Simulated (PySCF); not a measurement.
# The cost of calculations on CH4BClS

The system is CH4BClS in a periodic box. A run at the G₀W₀@PBE0 level (8 atoms, 1×1×1 k mesh) needed 60 s in PySCF, on 2 threads of an Intel Xeon at 2.7 GHz, building on an earlier run. Every run below took under five minutes.

Cell: 8 atoms, edges of 12.000, 14.000 and 11.000 Å, angles of 90°. Single points, computed with PySCF 2.14.0. Settings: Gaussian basis pob-tzvp-rev2 (all-electron); a 1×1×1 k mesh; no spin polarisation; integrals read from an earlier run. Hardware for each run: 2 threads of an Intel Xeon at 2.7 GHz.

| Method | Gap (eV) | Correlation energy (eV/atom) | Wall time | Notes |
| --- | --- | --- | --- | --- |
| RPA@PBE | – | −2.316 | 65 s | 12 frozen bands; time includes a second solve with a finite-size correction |
| G₀W₀@PBE0 | 10.56 | – | 60 s | 12 frozen bands |

No ratio is drawn from the two times, because of a start from an earlier run. The 10.56 eV of G₀W₀@PBE0 is a quasiparticle gap; its starting point has 6.98 eV.

The G₀W₀@PBE0 run was launched with `OMP_NUM_THREADS=2 python -u run.py > log`.

Times are wall-clock times, each measured once on a shared host, where other jobs can slow it. Gaps lie between the cell's highest filled and lowest empty level on the k mesh. The results hold for the settings shown, and need not be converged.
